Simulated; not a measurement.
# How long does CCSD(T) take for BGeSiH6OF?

BGeSiH6OF (SMILES [BH2][GeH2][O][SiH2]F) has 11 atoms, and is taken here as neutral and with spin multiplicity 1. A run at the CCSD(T)/def2-TZVPP level (267 basis functions) finished in 6.8 min, on 4 threads of an Arm Neoverse V1. Every run below took under ten minutes.

Neighbour distances include: Ge–O 1.79 Å, B–Ge 2.05 Å, Si–F 1.59 Å, Si–O 1.61 Å. Single points, computed with an electronic-structure code. Each run used 4 threads of an Arm Neoverse V1.

| Method | Basis | Energy (hartree) | Correlation energy (hartree) | HOMO–LUMO gap (eV) | Dipole (D) | Wall time | Notes |
| --- | --- | --- | --- | --- | --- | --- | --- |
| PBE-D4 | def2-TZVPP (267 functions) | −2569.51328 | – | 3.24 | 2.77 | 4.5 s | also forces |
| r²SCAN-D4 | def2-TZVPP (267 functions) | −2570.07776 | – | 3.95 | 2.84 | 8.5 s | also forces |
| PBE0-D4 | def2-TZVPP (267 functions) | −2569.61048 | – | 5.70 | – | 6.5 s |  |
| ωB97M-V | def2-TZVPP (267 functions) | −2570.00124 | – | 9.87 | 2.91 | 20 s | also forces |
| ωB97X-V | def2-TZVPP (267 functions) | −2569.91163 | – | 10.30 | – | 14 s |  |
| B2PLYP | def2-TZVPP (267 functions) | −2569.59417 | – | – | – | 8.5 s | 17 frozen orbitals |
| MP2 | def2-QZVPP (510 functions) | −2568.33631 | −1.28143 | – | – | 37 s | 17 frozen orbitals |
| CCSD(T) | def2-TZVPP (267 functions) | −2568.02234 | −1.02938 | – | – | 6.8 min | 17 frozen orbitals |

With matching settings and hardware, r²SCAN-D4/def2-TZVPP took about 1.9 times as long as PBE-D4/def2-TZVPP, and ωB97M-V/def2-TZVPP about 4.4 times. No ratio to PBE-D4/def2-TZVPP is drawn for the other higher levels, since the runs differ in settings.

The CCSD(T)/def2-TZVPP run was launched with `dft run in.yaml --threads 4 --pin off --events-out ev --progress --plain --max-ram 10444MiB`.

Times are wall-clock times, each measured once on a host shared with other jobs, which makes it rough. The program was a development build of December 2026, and later builds may differ in speed. Unless noted, its times include a search for a lower state from other starts. The results hold for the settings shown, and need not be converged.
